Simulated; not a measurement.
Ag2Te4 at 8 levels of theory: results, times and hardware

Ag2Te4 has 6 atoms, and is taken here as neutral and with spin multiplicity 1. A run at the RPA@PBE/def2-TZVP level (280 basis functions) took 32 s, on 4 threads of an Arm Neoverse V2, building on an earlier run. Every run below took under a minute.

Neighbour distances: Te–Te 2.69 to 2.99 Å, Ag–Te 2.86 to 2.95 Å, Ag–Ag 2.81 Å. Single points, computed with an electronic-structure code. Settings: def2-TZVP (280 functions); no search from other starts; core potential; started from an earlier run. Hardware for each run: 4 threads of an Arm Neoverse V2.

Method      Energy (hartree)  Correlation energy (hartree)  HOMO–LUMO gap (eV)  Dipole (D)  Wall time  Notes
PBE-D4      −1366.27822       –                             0.41                4.90        8.0 s      also forces
r²SCAN-D4   −1366.76650       –                             0.60                –           14 s
PBE0-D4     −1366.29111       –                             1.93                –           16 s
r²SCAN0-D4  −1366.56530       –                             2.03                –           23 s
ωB97M-V     −1365.97787       –                             5.23                –           39 s
B2PLYP      −1365.24085       –                             –                   –           27 s       16 frozen orbitals
MP2         −1363.20221       −2.86206                      –                   –           21 s       16 frozen orbitals
RPA@PBE     −1363.80578       −3.57390                      –                   –           32 s       16 frozen orbitals

No ratio to PBE-D4 is drawn for the higher levels, since the runs differ in settings.

The RPA@PBE run was launched with:
    dft run in.yaml --threads 4 --pin off --events-out ev --progress --plain --max-ram 4787MiB

Each time is the wall time of a single run on a shared host, where other jobs can slow it. The program was a development build of December 2026, and later builds may differ in speed. Results belong to these settings; their convergence is not shown here.
